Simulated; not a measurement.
CH7InOSi: results and run times by method

CH7InOSi has 11 atoms, and is taken here with a charge of +1 and with spin multiplicity 2. A run at the CCSD(T)/def2-TZVPP level (252 basis functions) needed 18 s, on one NVIDIA H100 GPU and 2 threads of an AMD EPYC 7R13 (Zen 3). Every run below took under five minutes.

Neighbour distances include: In–O 2.01 Å, In–C 2.13 Å, Si–O 1.62 Å, In–H 1.70 Å. Single points, computed with an electronic-structure code. Settings: unrestricted; core potential.

Method     Basis                       Energy (hartree)  Correlation energy (hartree)  Wall time  Hardware                                            Notes
PBE-D4     def2-TZVPP (252 functions)  −596.63951        –                             15 s       2 threads, AMD EPYC 7R13 (Zen 3)
r²SCAN-D4  def2-TZVPP (252 functions)  −596.90915        –                             26 s       2 threads, AMD EPYC 7R13 (Zen 3)
B3LYP-D4   def2-TZVPP (252 functions)  −597.02889        –                             40 s       2 threads, AMD EPYC 7R13 (Zen 3)
PBE0-D4    def2-TZVPP (252 functions)  −596.66369        –                             30 s       2 threads, AMD EPYC 7R13 (Zen 3)
ωB97M-V    def2-TZVPP (252 functions)  −596.77226        –                             91 s       2 threads, AMD EPYC 7R13 (Zen 3)
B2PLYP     def2-TZVPP (252 functions)  −596.48576        –                             63 s       2 threads, AMD EPYC 7R13 (Zen 3)                    11 frozen orbitals
MP2        def2-QZVPP (476 functions)  −595.74600        −1.00016                      14 s       1 × NVIDIA H100 + 2 threads, AMD EPYC 7R13 (Zen 3)  11 frozen orbitals
CCSD(T)    def2-TZVPP (252 functions)  −595.59144        −0.86287                      18 s       1 × NVIDIA H100 + 2 threads, AMD EPYC 7R13 (Zen 3)  11 frozen orbitals

No ratio to PBE-D4/def2-TZVPP is drawn for the higher levels, because of different hardware or settings or searches for a lower state. The T1 diagnostic reaches 0.051, so coupled cluster is less dependable here than usual.

The CCSD(T)/def2-TZVPP run was launched with:
    dft run in.yaml --threads 2 --pin off --events-out ev --progress --plain --max-ram 22528MiB --backend cuda --devices 0, --max-vram 18GiB

Times are wall-clock times, each measured once on a host shared with other jobs, which makes it rough. Other jobs may have used the GPU too. The times of the program are those of a development build of December 2026. Unless noted, its times include a search for a lower state from other starts. Results belong to these settings; their convergence is not shown here.
